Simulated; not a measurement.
What PBE and CCSD(T) cost for MgBH

MgBH has 3 atoms, and is taken here as neutral and with spin multiplicity 5, which need not be its ground state. A run at the CCSD(T)/def2-QZVPP level (150 basis functions) took 19 s, on 4 threads of an Arm Neoverse V1. Every run below took under a minute.

Neighbour distances: Mg–B 2.25 Å, Mg–H 1.70 Å. Single points, computed with an electronic-structure code. Settings: def2-QZVPP (150 functions); unrestricted.

Method   Energy (hartree)  Correlation energy (hartree)  Wall time  Hardware                    Notes
BLYP     −225.21906        –                             5.5 s      1 thread, Arm Neoverse V1
PBE      −225.06650        –                             4.4 s      1 thread, Arm Neoverse V1
B97M-V   −225.20119        –                             15 s       1 thread, Arm Neoverse V1
r²SCAN   −225.20278        –                             7.5 s      1 thread, Arm Neoverse V1
HF       −224.66033        –                             2.6 s      1 thread, Arm Neoverse V1
B3LYP    −225.24836        –                             4.5 s      1 thread, Arm Neoverse V1
PBE0     −225.08943        –                             3.8 s      1 thread, Arm Neoverse V1
ωB97M-V  −225.18649        –                             12 s       1 thread, Arm Neoverse V1
B2PLYP   −225.07714        –                             11 s       1 thread, Arm Neoverse V1   6 frozen orbitals
CCSD(T)  −224.73743        −0.07709                      19 s       4 threads, Arm Neoverse V1  6 frozen orbitals

No ratio to PBE is drawn for the higher levels, because of different hardware or searches for a lower state.

The CCSD(T) run was launched with:
    dft run in.yaml --threads 4 --pin off --events-out ev --progress --plain --max-ram 9574MiB

Each time is the wall time of a single run on a host shared with other jobs, which makes it rough. The times of the program are those of a development build of December 2026. Unless noted, its times include a search for a lower state from other starts. The results hold for the settings shown, and need not be converged.
